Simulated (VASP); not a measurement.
# How long does r²SCAN take for PdS?

The system is a crystal of composition PdS. A run at the r²SCAN+U level (4 atoms, 5×5×4 k mesh) needed 4.6 min in VASP, with 1 MPI rank on an Intel Xeon 6975P-C (Granite Rapids). Every run below took under five minutes.

Cell: 4 atoms, space group P4_2/mmc, edges of 4.354, 4.354 and 5.421 Å, angles of 90°, 25.69 Å³ per atom. Single points with forces, stress and populations, run with VASP 6.6.1. Settings: a 5×5×4 k mesh.
- LDA+U (plane waves to 500 eV with PAW (Pd, S); U = 1 eV on Pd; spin-polarised): 50 s with 1 MPI rank on an Intel Xeon Platinum 8259CL (Cascade Lake); no gap, pressure −16.4 GPa, largest force 0.000 eV/Å, net moment 0.00 μB
- PBE+U+SOC (plane waves to 500 eV with PAW (Pd, S); U = 7 eV on Pd; noncollinear spin): 81 s with 1 MPI rank on an Intel Xeon 6975P-C (Granite Rapids); pressure −11.9 GPa, largest force 0.000 eV/Å
- r²SCAN+U (plane waves to 520 eV with PAW (Pd, S); U = 8 eV on Pd; spin-polarised): 4.6 min with 1 MPI rank on an Intel Xeon 6975P-C (Granite Rapids); no gap, pressure −10.0 GPa, largest force 1.371 eV/Å, net moment 0.85 μB

No ratio to PBE+U+SOC is drawn for r²SCAN+U, since the runs differ in settings.

The r²SCAN+U run was launched with `mpirun -np 1 vasp_std > vasp.out`.

Each time is the wall time of a single run on a shared host, where other jobs can slow it. The results hold for the settings shown, and need not be converged.
